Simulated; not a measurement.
# How long does HSE06 take for Ga64HO95?

The system is a supercell of composition Ga64HO95. A run at the HSE06 level (160 atoms, 1×1×1 k mesh) needed 2.5 min, on one NVIDIA H100 GPU and 4 threads of an AMD EPYC 7R13 (Zen 3), building on an earlier run. Every run below took under five minutes.

Cell: 160 atoms, edges of 12.456, 12.333 and 11.754 Å, angles of 90°, 103.7° and 90°, 10.96 Å³ per atom. Single points with forces, computed with an electronic-structure code. Settings: spin-polarised; total moment held. Each run used one NVIDIA H100 GPU and 4 threads of an AMD EPYC 7R13 (Zen 3).

| Method | Basis | k mesh | Gap (eV) | Largest force (eV/Å) | Net moment (μB) | Wall time | Notes |
| --- | --- | --- | --- | --- | --- | --- | --- |
| PBE | PAW (an earlier set), 420 eV | 2×2×2 shifted | none | 0.043 | 1.00 | 1.8 min | started from an earlier run; also populations, field gradients and analysis of states |
| r²SCAN | PAW (an earlier set), 500 eV | 1×1×1 | 0.03 | 0.250 | 1.00 | 13 s |  |
| HSE06 | PAW (an earlier set), 420 eV | 1×1×1 | 0.17 | 0.349 | 1.00 | 2.5 min | started from an earlier run; also populations, field gradients and analysis of states |

No ratio to PBE is drawn for r²SCAN or HSE06, since the runs differ in settings. At one k point in this cell, the results of HSE06 may be off.

Times are wall-clock times, each measured once on a shared host, where other jobs can slow it. Other jobs may have used the GPU too. The program was a development build of December 2026, and later builds may differ in speed. With spin, its times can include a search for a lower state. Gaps lie between the cell's highest filled and lowest empty level on the k mesh. The results hold for the settings shown, and need not be converged.
